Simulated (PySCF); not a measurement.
# What ωB97X-D and PBE0 cost for C5H6ClF3O

C5H6ClF3O (SMILES CC(CC(F)(F)F)C(=O)Cl) has 16 atoms, and is taken here as neutral and with spin multiplicity 1. An NMR calculation at the PBE0/pcSseg-1 level (207 basis functions) finished in 39 s in PySCF, on 1 thread of an Arm Neoverse V1. Every run below took under a minute.

Neighbour distances include: C–Cl 1.79 Å, C–F 1.33 to 1.34 Å, C–O 1.18 Å, C–C 1.51 to 1.53 Å. NMR calculations, computed with PySCF 2.14.0 (with in-house routines). Settings: pcSseg-1 (207 functions); density fitting. Each one ran with 1 thread of an Arm Neoverse V1.

| Method | Mean C shielding (ppm) | Mean H shielding (ppm) | HOMO–LUMO gap (eV) | Wall time | Notes |
| --- | --- | --- | --- | --- | --- |
| PBE0 | 98.4 | 29.21 | 7.58 | 39 s | continuum solvent, dimethylsulfoxide |
| ωB97X-D | 99.6 | 29.57 | 11.25 | 49 s |  |

No ratio is drawn from the two times, since the runs differ in settings.

Times are wall-clock times, each measured once on a host shared with other jobs, which makes it rough. Results belong to these settings; their convergence is not shown here.
